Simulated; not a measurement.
What PBE and HSE06 cost for Ge53

The system is a supercell of composition Ge53 with a charge of −1 per cell. A run at the HSE06 level (53 atoms, 1×1×1 shifted k mesh) needed 1.8 min, on one NVIDIA H100 GPU and 2 threads of an AMD EPYC 7R13 (Zen 3).

Cell: 53 atoms, edges of 12.032 Å, angles of 60°, 23.24 Å³ per atom. Single points with forces, run with an electronic-structure code. Settings: spin-polarised; total moment held. Each one ran with one NVIDIA H100 GPU and 2 threads of an AMD EPYC 7R13 (Zen 3).

Method  Basis                         k mesh         Gap (eV)  Largest force (eV/Å)  Net moment (μB)  Wall time
PBE     PAW (an earlier set), 420 eV  2×2×2 shifted  none      0.260                 1.00             13 s
r²SCAN  PAW (an earlier set), 500 eV  1×1×1 shifted  0.09      0.275                 1.00             9.1 s
HSE06   PAW (an earlier set), 420 eV  1×1×1 shifted  –         0.258                 –                1.8 min

No ratio to PBE is drawn for r²SCAN or HSE06, since the runs differ in settings. At one k point in this cell, the results of HSE06 may be off.

Times are wall-clock times, each measured once on a shared host, where other jobs can slow it. Other jobs may have used the GPU too. The times of the program are those of a development build of December 2026. With spin, its times can include a search for a lower state. Gaps lie between the cell's highest filled and lowest empty level on the k mesh. The results hold for the settings shown, and need not be converged.
